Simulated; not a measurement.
# What HF and r²SCAN cost for C7H8O

C7H8O (SMILES C#CC1C=COC1C) has 16 atoms, and is taken here as neutral and with spin multiplicity 1. A run at the r²SCAN-D4/def2-SVP level (152 basis functions) needed 2.1 s, on 4 threads of an Arm Neoverse V1. Every run below took under ten seconds.

Neighbour distances: C–O 1.36 to 1.43 Å, C–C 1.20 to 1.55 Å, C–H 1.05 to 1.10 Å. Single points, computed with an electronic-structure code. Each run used 4 threads of an Arm Neoverse V1.

| Method | Basis | Energy (hartree) | Wall time | Notes |
| --- | --- | --- | --- | --- |
| r²SCAN-D4 | def2-SVP (152 functions) | −346.22002 | 2.1 s | no search from other starts |
| HF | STO-3G (48 functions) | −340.23603 | 0.22 s |  |

No ratio is drawn from the two times, since the runs differ in settings.

The r²SCAN-D4/def2-SVP run was launched with `dft run input.yaml --threads 4 --pin off --max-ram 8700MiB --events-out events.jsonl --progress --plain --runs-dir runs`.

Each time is the wall time of a single run on a host shared with other jobs, which makes it rough. The program was a development build of December 2026, and later builds may differ in speed. Unless noted, its times include a search for a lower state from other starts. The results hold for the settings shown, and need not be converged.
